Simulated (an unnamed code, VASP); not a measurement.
BaHI at 4 levels of theory: results, times and hardware

The system is a crystal of composition BaHI. A run at the HSE06 level (6 atoms, 4×4×2 k mesh) needed 69 s in the unnamed code, on 4 threads of an Arm Neoverse V1.

Cell: 6 atoms, space group P4/nmm, edges of 4.740, 4.740 and 7.824 Å, angles of 90°, 29.29 Å³ per atom. Single points with forces and stress, run with the unnamed code. Settings: no spin polarisation.

Method  Basis        k mesh  Gap (eV)  Pressure (GPa)  Largest force (eV/Å)  Wall time  Hardware                                            Notes
PBE     PAW, 420 eV  6×6×4   2.77      0.1             0.032                 4.1 s      4 threads, Arm Neoverse V1                          also bands on a path
r²SCAN  PAW, 500 eV  4×4×2   3.18      0.0             0.004                 3.2 s      4 threads, Arm Neoverse V2
HSE06   PAW, 420 eV  4×4×2   3.66      −0.1            0.022                 69 s       4 threads, Arm Neoverse V1                          also bands on a path
PBE0    PAW, 420 eV  4×4×2   4.36      −0.2            0.018                 26 s       1 × NVIDIA H100 + 2 threads, AMD EPYC 7R13 (Zen 3)  also bands on a path and fields on a grid

No ratio to PBE is drawn for r²SCAN, HSE06 or PBE0, since the runs differ in hardware or settings.

Starting cell: 6 atoms, space group P4/nmm, edges of 4.828, 4.828 and 7.867 Å, angles of 90°, 30.56 Å³ per atom. Relaxation of cell and atoms, run with VASP 6.6.1. Settings: plane waves to 600 eV with PAW (Ba_sv, H, I); a 6×6×4 k mesh; no spin polarisation; r²SCAN. Result: relaxed volume 29.62 Å³/atom, gap 3.21 eV.

The HSE06 run was launched with:
    dft run input.yaml --threads 4 --pin off --max-ram 4608MiB --backend cpu --events-out ev --progress --plain --runs-dir out

Each time is the wall time of a single run on a shared host, where other jobs can slow it. Other jobs may have used the GPU too. The unnamed code was a development build of December 2026, and later builds may differ in speed. Gaps are read on the k mesh, which can miss the band edges. Results belong to these settings; their convergence is not shown here.
